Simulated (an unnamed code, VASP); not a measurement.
# The cost of calculations on Ca2GeSb2

The system is a crystal of composition Ca2GeSb2. A relaxation of cell and atoms at the r²SCAN+rVV10 level (10 atoms, 4×4×4 k mesh) needed 1.8 min in the unnamed code, on 2 threads of an AMD EPYC 7R13 (Zen 3).

Starting cell: 10 atoms, space group Cmcm, edges of 8.331, 8.331 and 5.143 Å, angles of 90°, 90° and 128.7°, 27.86 Å³ per atom. Relaxation of cell and atoms, computed with the unnamed code. Settings: plane waves to 500 eV with PAW; a 4×4×4 k mesh; no spin polarisation. r²SCAN+rVV10 took 1.8 min on 2 threads of an AMD EPYC 7R13 (Zen 3). Result: relaxed volume 28.48 Å³/atom, no gap.

Another cell: 20 atoms, space group P2_1/m, edges of 8.345, 8.796 and 9.219 Å, angles of 90°, 90° and 122.4°, 28.56 Å³ per atom. Single point with forces, stress and fields on a grid, computed with VASP 6.6.1. Settings: plane waves to 500 eV with PAW (Ca_sv, Ge_d, Sb); a 4×4×2 k mesh; no spin polarisation; PBEsol. Result: no gap, pressure 0.1 GPa, largest force 0.027 eV/Å.

The r²SCAN+rVV10 run was launched with `dft run input.yaml --threads 2 --pin off --max-ram 18432MiB --backend cpu --events-out ev --progress --plain --runs-dir out`.

Times are wall-clock times, each measured once on a shared host, where other jobs can slow it. The times of the unnamed code are those of a development build of December 2026. Results belong to these settings; their convergence is not shown here.
